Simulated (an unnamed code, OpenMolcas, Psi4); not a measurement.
What PBE and CCSD cost for VOF3

VOF3 (SMILES [O]=[V]([F])([F])[F]) has 5 atoms, and is taken here as neutral and with spin multiplicity 3, which need not be its ground state.

Neighbour distances: V–F 1.71 Å, V–O 1.54 Å. Single points, run with Psi4 1.11. Settings: def2-SVP (87 functions); unrestricted.

Method  Energy (hartree)  Correlation energy (hartree)  Dipole (D)  Wall time  Hardware                                               Notes
PBE     −1317.83812       –                             0.54        32 s       1 thread, Intel Xeon Platinum 8488C (Sapphire Rapids)  also forces
r²SCAN  −1318.22758       –                             0.99        77 s       1 thread, Intel Xeon 6975P-C (Granite Rapids)          also forces
HF      −1315.61234       –                             1.97        17 s       1 thread, AMD EPYC 7R43 (Zen 3)                        also forces
B3LYP   −1318.39626       –                             0.95        42 s       1 thread, Intel Xeon 6975P-C (Granite Rapids)          also forces
HSE06   −1317.86044       –                             1.06        96 s       1 thread, Intel Xeon Platinum 8488C (Sapphire Rapids)
PBE0    −1317.80357       –                             1.07        40 s       1 thread, Intel Xeon 6975P-C (Granite Rapids)          also forces
B2PLYP  −1317.87592       –                             –           57 s       1 thread, Intel Xeon Platinum 8488C (Sapphire Rapids)  9 frozen orbitals; density fitting for correlation
MP2     −1316.65750       −1.04509                      –           23 s       1 thread, AMD EPYC 7R43 (Zen 3)                        9 frozen orbitals
MP3     −1316.62630       −1.01396                      –           19 s       1 thread, Intel Xeon 6975P-C (Granite Rapids)          9 frozen orbitals
CCSD    −1316.66018       −1.04783                      –           7.2 min    1 thread, Intel Xeon Platinum 8559C (Emerald Rapids)   9 frozen orbitals

No ratio to PBE is drawn for the higher levels, since the runs differ in hardware or settings.

The geometry is the same as above. Single points, run with OpenMolcas 26.06. Settings: def2-SVP (87 functions); unrestricted. Each run used 1 thread of an Arm Neoverse V2.

Method  Energy (hartree)  Dipole (D)
PBE     −1317.83812       0.54
r²SCAN  −1318.22795       0.98
HF      −1315.63537       1.66
B3LYP   −1318.40088       1.09

The geometry is the same as above. Single points, computed with the unnamed code. Settings: def2-SVP (87 functions); unrestricted.

Method   Energy (hartree)  Correlation energy (hartree)  Notes
PBE      −1317.83812       –
HF       −1315.63537       –
PBE0     −1317.80912       –
MP2      −1316.67377       −1.03841                      9 frozen orbitals
CCSD(T)  −1316.71862       −1.08325                      9 frozen orbitals

No ratio to PBE is drawn for PBE0, MP2 or CCSD(T), because of different hardware or settings or searches for a lower state. MP2 gives 96 % of the correlation energy of CCSD(T).

The CCSD(T) run was launched with:
    dft run molecule.yaml --threads 1 --pin off --max-ram 3480MiB --events-out events.jsonl --progress --plain --runs-dir runs

Each time is the wall time of a single run on a host shared with other jobs, which makes it rough. The unnamed code was a development build of December 2026. The results hold for the settings shown, and need not be converged.
